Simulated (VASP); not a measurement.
# The cost of calculations on Zn3P2O8

The system is a periodic cell of composition Zn3P2O8. A run at the r²SCAN level (26 atoms, 5×3×3 k mesh) took 8.3 min in VASP, on one NVIDIA H100 GPU and 4 MPI ranks on an AMD EPYC 7R13 (Zen 3).

Cell: 26 atoms, space group P2_1/c, edges of 5.037, 8.439 and 8.643 Å, angles of 90°, 119.9° and 90°, 12.26 Å³ per atom. Single points with forces, stress and field gradients, computed with VASP 6.6.1. Settings: a 5×3×3 k mesh; no spin polarisation.

| Method | Basis | Gap (eV) | Pressure (GPa) | Largest force (eV/Å) | Wall time | Hardware |
| --- | --- | --- | --- | --- | --- | --- |
| PBE | PAW (O, P, Zn), 520 eV | 3.75 | 6.6 | 0.567 | 17 min | 1 MPI rank, Intel Xeon Platinum 8488C (Sapphire Rapids) |
| r²SCAN | PAW (O, P, Zn), 580 eV | 4.32 | 0.1 | 0.027 | 8.3 min | 1 × NVIDIA H100 + 4 MPI ranks, AMD EPYC 7R13 (Zen 3) |

No cost ratio is given, since the runs differ in hardware and settings. The time of r²SCAN includes a first step with PBE, which took 4.0 min. A busy host probably lengthened the run of PBE.

Each step of the r²SCAN run was launched with `mpirun -np 4 vasp_std > vasp.out`.

Each time is the wall time of a single run on a shared host, where other jobs can slow it. Other jobs may have used the GPU too. Gaps are read on the k mesh, which can miss the band edges. Results belong to these settings; their convergence is not shown here.
